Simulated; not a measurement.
# How long does MP2 take for Si2HOClF?

Si2HOClF (SMILES F[SiH](Cl)[O+]=[Si]) has 6 atoms, and is taken here with a charge of +1 and with spin multiplicity 1. A run at the MP2/def2-TZVPP level (202 basis functions) needed 15 s, on 1 thread of an AMD EPYC (Zen 3). Every run below took under a minute.

Neighbour distances: Si–Cl 1.99 Å, Si–F 1.60 Å, Si–O 1.57 to 1.75 Å, Si–H 1.47 Å. Single points, computed with an electronic-structure code. Hardware for each run: 1 thread of an AMD EPYC (Zen 3).

| Method | Basis | Energy (hartree) | Correlation energy (hartree) | HOMO–LUMO gap (eV) | Wall time | Notes |
| --- | --- | --- | --- | --- | --- | --- |
| PBE0 | def2-TZVPD (221 functions) | −1214.28959 | – | 5.70 | 32 s | also forces |
| MP2 | def2-TZVPP (202 functions) | −1213.15048 | −0.85028 | – | 15 s | 17 frozen orbitals |
| CCSD(T) | def2-SVP (87 functions) | −1212.39491 | −0.69709 | – | 12 s | 17 frozen orbitals |

No ratio to PBE0/def2-TZVPD is drawn for MP2/def2-TZVPP or CCSD(T)/def2-SVP, since the runs differ in settings.

Another geometry was used too. Neighbour distances: Si–Cl 1.94 Å, Si–F 1.59 Å, Si–O 1.53 to 1.77 Å, Si–H 1.44 Å. Single point, computed with an electronic-structure code. Settings: def2-SVP (87 functions); no search from other starts. r²SCAN-D4 took 4.8 s on 1 thread of an AMD EPYC (Zen 3). Result: energy −1214.10030 hartree, HOMO–LUMO gap 4.70 eV.

The MP2/def2-TZVPP run was launched with `dft run input.yaml --threads 1 --pin off --max-ram 2610MiB --events-out events.jsonl --progress --plain --runs-dir runs`.

Each time is the wall time of a single run on a host shared with other jobs, which makes it rough. The program was a development build of December 2026, and later builds may differ in speed. Unless noted, its times include a search for a lower state from other starts. The results hold for the settings shown, and need not be converged.
